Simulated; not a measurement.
# The cost of calculations on Si17N23S

The system is a supercell of composition Si17N23S with a charge of −1 per cell. A run at the HSE06 level (41 atoms, 1×1×1 shifted k mesh) finished in 12 s, on one NVIDIA H100 GPU and 2 threads of an AMD EPYC 7R13 (Zen 3).

Cell: 41 atoms, edges of 7.625, 7.625 and 8.731 Å, angles of 90°, 90° and 120°, 10.72 Å³ per atom. Single point with forces, populations, fields on a grid and analysis of states, computed with an electronic-structure code. Settings: plane waves to 420 eV with PAW; a 1×1×1 shifted k mesh; no spin polarisation; symmetry off. HSE06 took 12 s on one NVIDIA H100 GPU and 2 threads of an AMD EPYC 7R13 (Zen 3). Result: gap 0.81 eV, largest force 0.289 eV/Å.

At one k point in this cell, the results of HSE06 may be off.

Starting cell: 41 atoms, edges of 7.625, 7.625 and 8.731 Å, angles of 90°, 90° and 120°, 10.72 Å³ per atom. Its atoms' positions may differ from those above. Relaxation of the atoms, run with an electronic-structure code. Further output: populations. Settings: plane waves to 420 eV with PAW; a 1×1×1 shifted k mesh; no spin polarisation; symmetry off. PBEsol took 9.8 s on one NVIDIA H100 GPU and 2 threads of an AMD EPYC 7R13 (Zen 3). Result: gap 0.32 eV.

The HSE06 run was launched with `dft run in.yaml --threads 2 --pin off --max-ram 19000MiB --runs-dir r --events-out ev --progress --plain --backend cuda --devices 0, --max-vram 18GiB`.

Times are wall-clock times, each measured once on a host shared with other jobs, which makes it rough. Other jobs may have used the GPU too. The times of the program are those of a development build of December 2026. Gaps lie between the cell's highest filled and lowest empty level on the k mesh. The 1×1×1 mesh is coarse, and a denser one would cost more. The results hold for the settings shown, and need not be converged.
